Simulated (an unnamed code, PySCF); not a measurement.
How long does B3LYP take for C5H8?

C5H8 has 13 atoms, and is taken here with a charge of −1 and with spin multiplicity 2. A run at the B3LYP/def2-SVP level (110 basis functions) needed 6.6 s in the unnamed code, on 1 thread of an Arm Neoverse V2.

Neighbour distances: C–C 1.33 to 1.55 Å, C–H 1.09 to 1.10 Å. Single point, run with PySCF 2.14.0 (with in-house routines). Settings: ma-def2-TZVP (223 functions); unrestricted; density fitting; ωB97X-D3(BJ). Result: energy −195.43038 hartree.

The highest filled level lies above zero in at least one run, where the extra charge is then held only by the finite basis.

Another geometry was used too. Neighbour distances: C–C 1.32 to 1.55 Å, C–H 1.08 to 1.09 Å. The geometry need not be a minimum. Single point, computed with the unnamed code. Settings: def2-SVP (110 functions); unrestricted; density fitting. B3LYP took 6.6 s on 1 thread of an Arm Neoverse V2. Result: energy −195.06977 hartree.

The B3LYP/def2-SVP run was launched with:
    dft run in.yaml --threads 1 --pin off --max-ram 3480MiB --events-out events.jsonl --progress --plain --runs-dir runs

Times are wall-clock times, each measured once on a host shared with other jobs, which makes it rough. The unnamed code was a development build of December 2026, and later builds may differ in speed. Unless noted, its times include a search for a lower state from other starts. The results hold for the settings shown, and need not be converged.
